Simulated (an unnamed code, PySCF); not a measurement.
How long does PBE0 take for C5H12N?

C5H12N (SMILES C[NH2+]C1CC1C) has 18 atoms, and is taken here with a charge of +1 and with spin multiplicity 1. An NMR calculation at the PBE0/pcSseg-1 level (162 basis functions) needed 11 s in PySCF, on 1 thread of an AMD EPYC 9B45 (Zen 5).

Neighbour distances: C–N 1.48 Å, C–C 1.50 to 1.51 Å, N–H 1.03 Å, C–H 1.08 to 1.09 Å. NMR calculations, computed with PySCF 2.14.0 (with in-house routines). Settings: pcSseg-1 (162 functions); density fitting. Each one ran with 1 thread of an AMD EPYC 9B45 (Zen 5).

Method  Mean C shielding (ppm)  Mean H shielding (ppm)  HOMO–LUMO gap (eV)  Wall time  Notes
B97-D   153.3                   29.31                   6.51                15 s
PBE0    159.6                   29.20                   8.67                11 s       also field gradients

No cost ratio is given, since the runs differ in settings.

Neighbour distances: C–N 1.48 Å, C–C 1.50 to 1.51 Å, N–H 1.03 Å, C–H 1.08 to 1.09 Å. Single point, run with the unnamed code. Settings: def2-SVP (144 functions); no search from other starts. r²SCAN-D4 result: energy −251.89632 hartree.

The r²SCAN-D4/def2-SVP run was launched with:
    dft run input.yaml --threads 2 --pin off --max-ram 5220MiB --events-out events.jsonl --progress --plain --runs-dir runs

Each time is the wall time of a single run on a shared host, where other jobs can slow it. The results hold for the settings shown, and need not be converged.
